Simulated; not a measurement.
# C2H5NO: results and run times by method

C2H5NO (SMILES CC(N)=O) has 9 atoms, and is taken here as neutral and with spin multiplicity 3, which need not be its ground state. A run at the HSE06-D4/cc-pVTZ level (190 basis functions) took 4.8 s, on 4 threads of an Arm Neoverse V1. Every run below took under ten seconds.

Neighbour distances include: C–O 1.21 Å, C–N 1.36 Å, C–C 1.51 Å, N–H 1.00 to 1.01 Å. Single point with forces, computed with an electronic-structure code. Settings: cc-pVTZ (190 functions); unrestricted. HSE06-D4 took 4.8 s on 4 threads of an Arm Neoverse V1. Result: energy −208.85389 hartree, dipole 2.05 D.

Another geometry was used too. Neighbour distances include: C–O 1.22 Å, C–N 1.36 Å, C–C 1.52 Å, N–H 1.00 to 1.01 Å. Single point with forces, computed with an electronic-structure code. Settings: def2-TZVP (154 functions); unrestricted. B3LYP-D4 took 9.3 s on 4 threads of an Intel Xeon Platinum 8259CL (Cascade Lake). Result: energy −209.12105 hartree, dipole 2.14 D.

The HSE06-D4/cc-pVTZ run was launched with `dft run in.yaml --threads 4 --pin off --events-out ev --progress --plain --max-ram 10444MiB`.

Each time is the wall time of a single run on a host shared with other jobs, which makes it rough. The program was a development build of December 2026, and later builds may differ in speed. Unless noted, its times include a search for a lower state from other starts. The results hold for the settings shown, and need not be converged.
